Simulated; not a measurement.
# Timings for C7H4ClN: r²SCAN, CCSD(T) and more

C7H4ClN (SMILES C#Cc1ccc(Cl)nc1) has 13 atoms, and is taken here as neutral and with spin multiplicity 1. A run at the CCSD(T)/def2-SVP level (150 basis functions) needed 49 s, on 2 threads of an Intel Xeon Platinum 8375C (Ice Lake).

Neighbour distances: C–Cl 1.75 Å, C–N 1.32 to 1.33 Å, C–C 1.21 to 1.43 Å, C–H 1.07 to 1.09 Å. Single points, run with an electronic-structure code. Each run used 2 threads of an Intel Xeon Platinum 8375C (Ice Lake).

| Method | Basis | Energy (hartree) | Correlation energy (hartree) | Wall time | Notes |
| --- | --- | --- | --- | --- | --- |
| MP2 | def2-TZVPP (346 functions) | −782.86772 | −1.45653 | 21 s | 13 frozen orbitals |
| CCSD(T) | def2-SVP (150 functions) | −782.17225 | −1.27727 | 49 s | 13 frozen orbitals |

No ratio is drawn from the two times, since the runs differ in settings.

Another geometry was used too. Neighbour distances: C–Cl 1.72 Å, C–N 1.32 Å, C–C 1.20 to 1.41 Å, C–H 1.05 to 1.08 Å. Single point, run with an electronic-structure code. Settings: def2-SVP (150 functions); no search from other starts. r²SCAN-D4 took 2.8 s on 2 threads of an Intel Xeon Platinum 8375C (Ice Lake). Result: energy −783.43430 hartree, HOMO–LUMO gap 4.11 eV.

The CCSD(T)/def2-SVP run was launched with `dft run input.yaml --threads 2 --pin off --max-ram 5220MiB --events-out events.jsonl --progress --plain --runs-dir runs`.

Times are wall-clock times, each measured once on a host shared with other jobs, which makes it rough. The times of the program are those of a development build of December 2026. Unless noted, its times include a search for a lower state from other starts. Results belong to these settings; their convergence is not shown here.
